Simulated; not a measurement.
# AlSiHClF2 at 3 levels of theory: results, times and hardware

AlSiHClF2 (SMILES F[SiH-][Al]([F])[Cl]) has 6 atoms, and is taken here with a charge of −1 and with spin multiplicity 1. A run at the CCSD(T)/def2-SVPD level (129 basis functions) finished in 13 s, on 2 threads of an Intel Xeon Platinum 8375C (Ice Lake). Every run below took under a minute.

Neighbour distances include: Al–Cl 2.25 Å, Al–Si 2.51 Å, Si–F 1.75 Å, Al–F 1.74 Å. Single points, computed with an electronic-structure code. Hardware for each run: 2 threads of an Intel Xeon Platinum 8375C (Ice Lake).

| Method | Basis | Energy (hartree) | Correlation energy (hartree) | Wall time | Notes |
| --- | --- | --- | --- | --- | --- |
| MP2 | def2-TZVPPD (244 functions) | −1191.04811 | −0.89910 | 6.3 s | 17 frozen orbitals |
| CCSD(T) | def2-SVPD (129 functions) | −1190.34246 | −0.76563 | 13 s | 17 frozen orbitals |

No cost ratio is given, since the runs differ in settings.

Another geometry was used too. Neighbour distances include: Al–Cl 2.16 Å, Al–Si 2.37 Å, Si–F 1.71 Å, Al–F 1.73 Å. Single point, computed with an electronic-structure code. Settings: def2-SVPD (129 functions); no search from other starts. r²SCAN-D4 took 3.3 s on 2 threads of an Intel Xeon Platinum 8375C (Ice Lake). Result: energy −1192.04222 hartree, HOMO–LUMO gap 2.87 eV.

The CCSD(T)/def2-SVPD run was launched with `dft run input.yaml --threads 2 --pin off --max-ram 4350MiB --events-out events.jsonl --progress --plain --runs-dir runs`.

Each time is the wall time of a single run on a host shared with other jobs, which makes it rough. The times of the program are those of a development build of December 2026. Unless noted, its times include a search for a lower state from other starts. The results hold for the settings shown, and need not be converged.
